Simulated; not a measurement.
# The cost of calculations on TiAl32O48

The system is a supercell of composition TiAl32O48 with a charge of +2 per cell. A run at the HSE06 level (81 atoms, 1×1×1 k mesh) needed 23 s, on one NVIDIA H100 GPU and 4 threads of an AMD EPYC 7R13 (Zen 3), building on an earlier run.

Cell: 81 atoms, edges of 10.361 Å, angles of 55.3°, 8.65 Å³ per atom. Single points with forces, run with an electronic-structure code. Settings: a 1×1×1 k mesh; no spin polarisation. Each one ran with one NVIDIA H100 GPU and 4 threads of an AMD EPYC 7R13 (Zen 3).

| Method | Basis | Gap (eV) | Largest force (eV/Å) | Wall time | Notes |
| --- | --- | --- | --- | --- | --- |
| PBE | PAW (an earlier set), 420 eV | 0.84 | 0.007 | 7.6 s | started from an earlier run |
| r²SCAN | PAW (an earlier set), 500 eV | 1.24 | 0.129 | 11 s |  |
| HSE06 | PAW (an earlier set), 420 eV | 2.94 | 0.179 | 23 s | started from an earlier run; also populations and analysis of states |

No ratio to PBE is drawn for r²SCAN or HSE06, since the runs differ in settings. The gap is 2.10 eV wider with HSE06 than with PBE.

Each time is the wall time of a single run on a shared host, where other jobs can slow it. Other jobs may have used the GPU too. The program was a development build of December 2026, and later builds may differ in speed. Gaps lie between the cell's highest filled and lowest empty level on the k mesh. The 1×1×1 mesh is coarse, and a denser one would cost more. The results hold for the settings shown, and need not be converged.
